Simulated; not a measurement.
# What PBE and r²SCAN cost for BaPt2In2

The system is a crystal of composition BaPt2In2. A relaxation of cell and atoms at the r²SCAN level (5 atoms, 12×12×12 k mesh) needed 4.0 min, on 1 thread of an Intel Xeon 6975P-C (Granite Rapids). Every run below took under ten minutes.

Starting cell: 5 atoms, space group I4/mmm, edges of 6.679 Å, angles of 140°, 140° and 57.9°, 24.45 Å³ per atom. Relaxations of cell and atoms, run with an electronic-structure code. Settings: a 12×12×12 k mesh; no spin polarisation.

| Method | Basis | Relaxed volume (Å³/atom) | Gap (eV) | Wall time | Hardware |
| --- | --- | --- | --- | --- | --- |
| PBE | PAW, 420 eV | 24.91 | none | 5.2 min | 1 thread, Arm Neoverse V1 |
| r²SCAN | PAW, 500 eV | 24.29 | none | 4.0 min | 1 thread, Intel Xeon 6975P-C (Granite Rapids) |

No ratio is drawn from the two times, since the runs differ in hardware and settings.

The r²SCAN run was launched with `dft run input.yaml --threads 1 --pin off --max-ram 2560MiB --backend cpu --events-out ev --progress --plain --runs-dir out`.

Times are wall-clock times, each measured once on a shared host, where other jobs can slow it. The times of the program are those of a development build of December 2026. Results belong to these settings; their convergence is not shown here.
